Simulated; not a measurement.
# What HF and r²SCAN cost for Si3Cl

Si3Cl has 4 atoms, and is taken here with a charge of +1 and with spin multiplicity 1. A run at the r²SCAN-D4/def2-SVP level (72 basis functions) took 1.8 s, on 1 thread of an Intel Xeon 6975P-C (Granite Rapids).

Neighbour distances: Si–Cl 2.11 Å, Si–Si 2.25 Å. No bond of normal length joins SiCl and Si2, which come within 2.77 Å. Single points, computed with an electronic-structure code. Each one ran with 1 thread of an Intel Xeon 6975P-C (Granite Rapids).
- r²SCAN-D4 (def2-SVP, 72 functions; no search from other starts): 1.8 s; energy −1327.69654 hartree, HOMO–LUMO gap 0.06 eV
- HF (STO-3G, 36 functions): 0.34 s; energy −1310.98365 hartree

No cost ratio is given, since the runs differ in settings.

The r²SCAN-D4/def2-SVP run was launched with `dft run input.yaml --threads 1 --pin off --max-ram 2610MiB --events-out events.jsonl --progress --plain --runs-dir runs`.

Each time is the wall time of a single run on a host shared with other jobs, which makes it rough. The program was a development build of December 2026, and later builds may differ in speed. Unless noted, its times include a search for a lower state from other starts. Results belong to these settings; their convergence is not shown here.
